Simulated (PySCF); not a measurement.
The cost of calculations on C7H8N2

C7H8N2 (SMILES [H]N=CC=CC(C#N)C=C) has 17 atoms, and is taken here as neutral and with spin multiplicity 1. A TDDFT calculation at the PBE0/def2-SVPD level (244 basis functions) finished in 45 s in PySCF, on 1 thread of an Arm Neoverse V2.

Neighbour distances: C–N 1.14 to 1.26 Å, C–C 1.32 to 1.51 Å, N–H 1.02 Å, C–H 1.08 to 1.09 Å. TDDFT calculations with polarisability, computed with PySCF 2.14.0 (with in-house routines). Settings: density fitting. Hardware for each run: 1 thread of an Arm Neoverse V2.

Method  Basis                      Lowest singlet excitation (eV)  HOMO–LUMO gap (eV)  Wall time  Notes
B97-D   cc-pVDZ (166 functions)    3.82                            3.57                28 s       3 singlets and 2 triplets
PBE0    def2-SVPD (244 functions)  4.31                            5.97                45 s       6 singlets and 2 triplets; also fields on a grid

No cost ratio is given, since the runs differ in settings.

Each time is the wall time of a single run on a shared host, where other jobs can slow it. The results hold for the settings shown, and need not be converged.
